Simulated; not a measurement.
# How long does RPA@PBE take for C4H12N2O2W?

C4H12N2O2W has 21 atoms, and is taken here as neutral and with spin multiplicity 1. A run at the RPA@PBE/def2-TZVP level (360 basis functions) needed 27 s, on 4 threads of an Arm Neoverse V2, building on an earlier run. Every run below took under a minute.

Neighbour distances: W–O 1.73 Å, W–N 1.96 Å, C–N 1.45 Å, C–H 1.10 to 1.11 Å. Single points, run with an electronic-structure code. Settings: def2-TZVP (360 functions); no search from other starts; core potential; started from an earlier run. Hardware for each run: 4 threads of an Arm Neoverse V2.

| Method | Energy (hartree) | Correlation energy (hartree) | HOMO–LUMO gap (eV) | Dipole (D) | Wall time | Notes |
| --- | --- | --- | --- | --- | --- | --- |
| LDA | −483.47961 | – | 3.45 | – | 3.8 s |  |
| PBE-D4 | −486.59667 | – | 3.54 | 4.89 | 7.5 s | also forces |
| r²SCAN-D4 | −486.84639 | – | 3.88 | – | 13 s |  |
| B3LYP-D4 | −487.08831 | – | 5.21 | – | 12 s |  |
| PBE0-D4 | −486.54144 | – | 5.63 | – | 12 s |  |
| ωB97M-V | −486.74320 | – | 9.93 | – | 31 s |  |
| MP2 | −485.77315 | −2.04484 | – | – | 16 s | 8 frozen orbitals |
| RPA@PBE | −486.68304 | −3.08286 | – | – | 27 s | 8 frozen orbitals |

No ratio to PBE-D4 is drawn for the higher levels, since the runs differ in settings.

The RPA@PBE run was launched with `dft run in.yaml --threads 4 --pin off --events-out ev --progress --plain --max-ram 4787MiB`.

Times are wall-clock times, each measured once on a shared host, where other jobs can slow it. The program was a development build of December 2026, and later builds may differ in speed. The results hold for the settings shown, and need not be converged.
